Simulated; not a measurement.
Timings for CePt3Si: PBE, r²SCAN and more

The system is a crystal of composition CePt3Si. A run at the r²SCAN level (5 atoms, 7×7×5 k mesh) finished in 4.7 min, on 2 threads of an Intel Xeon Platinum 8488C (Sapphire Rapids).

Cell: 5 atoms, space group P4mm, edges of 4.077, 4.077 and 5.493 Å, angles of 90°, 18.26 Å³ per atom. Single points with forces and stress, run with an electronic-structure code. Settings: a 7×7×5 k mesh.

Method  Basis        Gap (eV)  Pressure (GPa)  Largest force (eV/Å)  Net moment (μB)  Wall time  Hardware                                                Notes
PBE     PAW, 420 eV  none      1.7             –                     0.11             15 s       2 threads, Intel Xeon Platinum 8488C (Sapphire Rapids)  spin-polarised
PBEsol  PAW, 420 eV  none      −4.6            0.309                 –                9.0 s      1 thread, Intel Xeon at 2.3 GHz                         no spin polarisation
r²SCAN  PAW, 500 eV  none      1.0             –                     1.10             4.7 min    2 threads, Intel Xeon Platinum 8488C (Sapphire Rapids)  spin-polarised; also bands on a path and band characters

No ratio to PBE is drawn for r²SCAN, since the runs differ in settings.

The r²SCAN run was launched with:
    dft run input.yaml --threads 2 --pin off --max-ram 5632MiB --backend cpu --events-out ev --progress --plain --runs-dir out

Times are wall-clock times, each measured once on a host shared with other jobs, which makes it rough. The program was a development build of December 2026, and later builds may differ in speed. With spin, its times can include a search for a lower state. Some runs may not have reached the lowest state. The results hold for the settings shown, and need not be converged.
